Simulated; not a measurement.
# The cost of calculations on Si2PH3

Si2PH3 (SMILES [SiH]#P=[SiH2]) has 6 atoms, and is taken here as neutral and with spin multiplicity 1. A run at the r²SCAN-D4/def2-SVP level (69 basis functions) needed 3.9 s, on 1 thread of an Intel Xeon at 2.5 GHz (Skylake/Cascade Lake).

Neighbour distances: Si–P 2.09 to 2.23 Å, Si–H 1.46 to 1.50 Å. Single points, computed with an electronic-structure code. Each run used 1 thread of an Intel Xeon at 2.5 GHz (Skylake/Cascade Lake).

| Method | Basis | Energy (hartree) | Wall time | Notes |
| --- | --- | --- | --- | --- |
| r²SCAN-D4 | def2-SVP (69 functions) | −921.68248 | 3.9 s | no search from other starts |
| HF | STO-3G (30 functions) | −909.71360 | 1.2 s |  |

No ratio is drawn from the two times, since the runs differ in settings. A busy host probably lengthened the run of r²SCAN-D4/def2-SVP.

The r²SCAN-D4/def2-SVP run was launched with `dft run input.yaml --threads 1 --pin off --max-ram 2610MiB --events-out events.jsonl --progress --plain --runs-dir runs`.

Each time is the wall time of a single run on a shared host, where other jobs can slow it. The program was a development build of December 2026, and later builds may differ in speed. Unless noted, its times include a search for a lower state from other starts. Results belong to these settings; their convergence is not shown here.
